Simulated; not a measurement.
# How long does ωB97X take for B2H2O?

B2H2O (SMILES B1BO1) has 5 atoms, and is taken here as neutral and with spin multiplicity 3, which need not be its ground state. A run at the ωB97X/def2-SVP level (52 basis functions) took 1.8 s, on 2 threads of an Arm Neoverse V2. Every run below took under ten seconds.

Neighbour distances: B–O 1.38 Å, B–B 1.57 Å, B–H 1.18 Å. Single point, run with an electronic-structure code. Settings: def2-SVP (52 functions); unrestricted. ωB97X took 1.8 s on 2 threads of an Arm Neoverse V2. Result: energy −125.86777 hartree.

Another geometry was used too. Neighbour distances: B–O 1.37 Å, B–B 1.53 Å, B–H 1.16 Å. Single point, computed with an electronic-structure code. Settings: def2-SVP (52 functions); unrestricted; no search from other starts. r²SCAN-D4 took 0.93 s on 2 threads of an Arm Neoverse V1. Result: energy −125.83276 hartree.

The ωB97X run was launched with `dft run in.yaml --threads 2 --pin off --events-out ev --progress --plain --max-ram 4352MiB`.

Each time is the wall time of a single run on a shared host, where other jobs can slow it. The program was a development build of December 2026, and later builds may differ in speed. Unless noted, its times include a search for a lower state from other starts. The results hold for the settings shown, and need not be converged.
